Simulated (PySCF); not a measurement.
# Timings for TmN3H9: r²SCAN and ωB97X

TmN3H9 has 13 atoms, and is taken here with a charge of +2 and with spin multiplicity 1. A run at the ωB97X level (118 basis functions) needed 22 s in PySCF, on 2 threads of an Intel Xeon Platinum 8375C (Ice Lake), building on an earlier run. Every run below took under a minute.

Neighbour distances: Tm–N 2.58 Å, N–H 1.03 Å. Single points with forces, computed with PySCF 2.14.0. Settings: Tm lcecp-0-SVP with ECP59, N def2-SVP, H def2-SVP (118 functions); density fitting; 13 f electrons in the core, outside the multiplicity; started from an earlier run. Hardware for each run: 2 threads of an Intel Xeon Platinum 8375C (Ice Lake).

| Method | Energy (hartree) | HOMO–LUMO gap (eV) | Wall time |
| --- | --- | --- | --- |
| r²SCAN | −201.51115 | 7.26 | 25 s |
| ωB97X | −201.58338 | 13.13 | 22 s |

No cost ratio is given, because of a start from an earlier run.

The ωB97X run was launched with `OMP_NUM_THREADS=2 python run.py`.

Each time is the wall time of a single run on a shared host, where other jobs can slow it. Results belong to these settings; their convergence is not shown here.
